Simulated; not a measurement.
# C2H4FZn at 3 levels of theory: results, times and hardware

C2H4FZn (SMILES [CH2][CH2][Zn][F]) has 8 atoms, and is taken here as neutral and with spin multiplicity 2. A run at the CCSD(T)/def2-SVP level (93 basis functions) finished in 12 s, on 2 threads of an Arm Neoverse V2. Every run below took under a minute.

Neighbour distances: Zn–F 1.77 Å, Zn–C 1.97 Å, C–C 1.46 Å, C–H 1.09 to 1.10 Å. Single points, run with an electronic-structure code. Settings: unrestricted. Hardware for each run: 2 threads of an Arm Neoverse V2.

| Method | Basis | Energy (hartree) | Correlation energy (hartree) | Dipole (D) | Wall time | Notes |
| --- | --- | --- | --- | --- | --- | --- |
| PBE0 | def2-TZVPD (201 functions) | −1957.46343 | – | 2.86 | 7.8 s | also forces |
| MP2 | def2-TZVPP (213 functions) | −1956.77233 | −1.41310 | – | 5.7 s | 8 frozen orbitals |
| CCSD(T) | def2-SVP (93 functions) | −1955.74354 | −0.84507 | – | 12 s | 8 frozen orbitals |

No ratio to PBE0/def2-TZVPD is drawn for MP2/def2-TZVPP or CCSD(T)/def2-SVP, since the runs differ in settings.

The CCSD(T)/def2-SVP run was launched with `dft run input.yaml --threads 2 --pin off --max-ram 4350MiB --events-out events.jsonl --progress --plain --runs-dir runs`.

Each time is the wall time of a single run on a host shared with other jobs, which makes it rough. The program was a development build of December 2026, and later builds may differ in speed. Unless noted, its times include a search for a lower state from other starts. Results belong to these settings; their convergence is not shown here.
